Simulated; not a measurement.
# Au2Cl2: results and run times by method

Au2Cl2 has 4 atoms, and is taken here as neutral and with spin multiplicity 1. A run at the PBE0-D4/def2-TZVP level (154 basis functions) took 1.9 s, on 4 threads of an Arm Neoverse V2, building on an earlier run.

Neighbour distances: Au–Cl 2.23 to 2.36 Å. Single points, computed with an electronic-structure code. Settings: def2-TZVP (154 functions); no search from other starts; core potential; started from an earlier run. Each one ran with 4 threads of an Arm Neoverse V2.
- PBE-D4: 1.4 s; energy −1191.68597 hartree, HOMO–LUMO gap 0.58 eV
- r²SCAN-D4: 3.3 s; energy −1192.02586 hartree, HOMO–LUMO gap 0.74 eV
- PBE0-D4: 1.9 s; energy −1191.65882 hartree, HOMO–LUMO gap 2.05 eV

No ratio to PBE-D4 is drawn for r²SCAN-D4 or PBE0-D4, because of a start from an earlier run.

The PBE0-D4 run was launched with `dft run in.yaml --threads 4 --pin off --events-out ev --progress --plain --max-ram 3916MiB`.

Times are wall-clock times, each measured once on a shared host, where other jobs can slow it. The times of the program are those of a development build of December 2026. Results belong to these settings; their convergence is not shown here.
